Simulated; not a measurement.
# Timings for In16Sb7As9: PBE, HSE06 and more

The system is a periodic cell of composition In16Sb7As9. A run at the HSE06+SOC level (64 atoms, 1×1×1 k mesh) finished in 16 min, on one NVIDIA GB300 GPU and 8 threads of an Arm Neoverse V2.

Cell: 64 atoms, space group P1, edges of 12.551 Å, angles of 90°, 30.89 Å³ per atom. Single points with forces, populations and analysis of states, computed with an electronic-structure code. Settings: a 1×1×1 k mesh. Hardware for each run: one NVIDIA GB300 GPU and 8 threads of an Arm Neoverse V2.

| Method | Basis | Gap (eV) | Largest force (eV/Å) | Wall time | Notes |
| --- | --- | --- | --- | --- | --- |
| PBE | PAW, 420 eV | none | 0.188 | 7.2 s | no spin polarisation |
| r²SCAN | PAW, 500 eV | none | 0.218 | 12 s | no spin polarisation |
| HSE06+SOC | PAW, 420 eV | – | 0.219 | 16 min | noncollinear spin |

No ratio to PBE is drawn for r²SCAN or HSE06+SOC, since the runs differ in settings. At one k point in this cell, the results of HSE06+SOC may be off.

The HSE06+SOC run was launched with `dft run in.yaml --threads 8 --pin off --max-ram 118750MiB --runs-dir r --events-out ev --progress --plain --backend cuda --devices 0,`.

Times are wall-clock times, each measured once on a host shared with other jobs, which makes it rough. Other jobs may have used the GPU too. The program was a development build of December 2026, and later builds may differ in speed. With spin, its times can include a search for a lower state. The 1×1×1 mesh is coarse, and a denser one would cost more. Results belong to these settings; their convergence is not shown here.
